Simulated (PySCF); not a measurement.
C2H6GeO2 at 4 levels of theory: results, times and hardware

C2H6GeO2 (SMILES C[O][GeH2][CH]=O) has 11 atoms, and is taken here as neutral and with spin multiplicity 1. An NMR calculation at the B3LYP/pcSseg-2 level (291 basis functions) took 50 s in PySCF, on 1 thread of an Arm Neoverse V1.

Neighbour distances include: Ge–O 1.78 Å, Ge–C 1.99 Å, C–O 1.20 to 1.40 Å, Ge–H 1.54 Å. NMR calculations, run with PySCF 2.14.0 (with in-house routines). Settings: pcSseg-2 (291 functions); density fitting.

Method  Mean C shielding (ppm)  Mean H shielding (ppm)  HOMO–LUMO gap (eV)  Wall time  Hardware
BP86    24.8                    25.50                   2.99                58 s       1 thread, Arm Neoverse V1
PBE     24.1                    25.45                   2.96                55 s       1 thread, Arm Neoverse V1
B3LYP   25.1                    25.84                   5.06                50 s       1 thread, Arm Neoverse V1
PBE0    30.4                    25.72                   5.53                61 s       1 thread, Arm Neoverse N1

At the same numerical settings on the same kind of machine, B3LYP took about 0.90 times as long as PBE. A ratio under one can come from fewer iterations or a quieter host. No ratio to PBE is drawn for PBE0, since the runs differ in hardware.

Each time is the wall time of a single run on a host shared with other jobs, which makes it rough. Results belong to these settings; their convergence is not shown here.
